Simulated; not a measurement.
# LaCo3: results and run times by method

The system is a crystal of composition LaCo3. A run at the r²SCAN level (4 atoms, 8×8×8 k mesh) needed 94 s, on 2 threads of an Arm Neoverse V2. Every run below took under five minutes.

Cell: 4 atoms, space group Pm-3m, edges of 3.949 Å, angles of 90°, 15.39 Å³ per atom. Single points with forces, stress and populations, run with an electronic-structure code. Settings: an 8×8×8 k mesh; spin-polarised. Each run used 2 threads of an Arm Neoverse V2.
- PBE (plane waves to 420 eV with PAW): 10 s; no gap, pressure −0.1 GPa, net moment 3.11 μB
- r²SCAN (plane waves to 500 eV with PAW; also fields on a grid): 94 s; no gap, pressure 2.5 GPa, net moment 3.58 μB

No ratio is drawn from the two times, since the runs differ in settings.

The r²SCAN run was launched with `dft run input.yaml --threads 2 --pin off --max-ram 2662MiB --backend cpu --events-out ev --progress --plain --runs-dir out`.

Times are wall-clock times, each measured once on a shared host, where other jobs can slow it. The program was a development build of December 2026, and later builds may differ in speed. With spin, its times can include a search for a lower state. The results hold for the settings shown, and need not be converged.
